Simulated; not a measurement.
# Timings for C4H8S: PBE, CCSD(T) and more

C4H8S (SMILES CC1CCS1) has 13 atoms, and is taken here as neutral and with spin multiplicity 1. A run at the CCSD(T)/def2-TZVPP level (278 basis functions) finished in 5.7 min, on 4 threads of an Arm Neoverse N1.

Neighbour distances: C–S 1.83 to 1.84 Å, C–C 1.50 to 1.53 Å, C–H 1.09 Å. Single points, run with an electronic-structure code. Each run used 4 threads of an Arm Neoverse N1.

| Method | Basis | Energy (hartree) | Correlation energy (hartree) | HOMO–LUMO gap (eV) | Dipole (D) | Wall time | Notes |
| --- | --- | --- | --- | --- | --- | --- | --- |
| PBE-D4 | def2-TZVPP (278 functions) | −555.10371 | – | 4.19 | 1.84 | 4.5 s | also forces |
| r²SCAN-D4 | def2-TZVPP (278 functions) | −555.35976 | – | 4.66 | 1.96 | 9.0 s | also forces |
| PBE0-D4 | def2-TZVPP (278 functions) | −555.16288 | – | 6.41 | – | 5.5 s |  |
| ωB97M-V | def2-TZVPP (278 functions) | −555.37651 | – | 10.56 | 1.88 | 22 s | also forces |
| ωB97X-V | def2-TZVPP (278 functions) | −555.38377 | – | 10.95 | – | 15 s |  |
| B2PLYP | def2-TZVPP (278 functions) | −555.20453 | – | – | – | 11 s | 9 frozen orbitals |
| MP2 | def2-QZVPP (538 functions) | −554.64730 | −0.92178 | – | – | 50 s | 9 frozen orbitals |
| CCSD(T) | def2-TZVPP (278 functions) | −554.66279 | −0.95569 | – | – | 5.7 min | 9 frozen orbitals |

With matching settings and hardware, r²SCAN-D4/def2-TZVPP took about 2.0 times as long as PBE-D4/def2-TZVPP, and ωB97M-V/def2-TZVPP about 4.8 times. No ratio to PBE-D4/def2-TZVPP is drawn for the other higher levels, since the runs differ in settings.

The CCSD(T)/def2-TZVPP run was launched with `dft run in.yaml --threads 4 --pin off --events-out ev --progress --plain --max-ram 10444MiB`.

Times are wall-clock times, each measured once on a shared host, where other jobs can slow it. The program was a development build of December 2026, and later builds may differ in speed. Unless noted, its times include a search for a lower state from other starts. The results hold for the settings shown, and need not be converged.
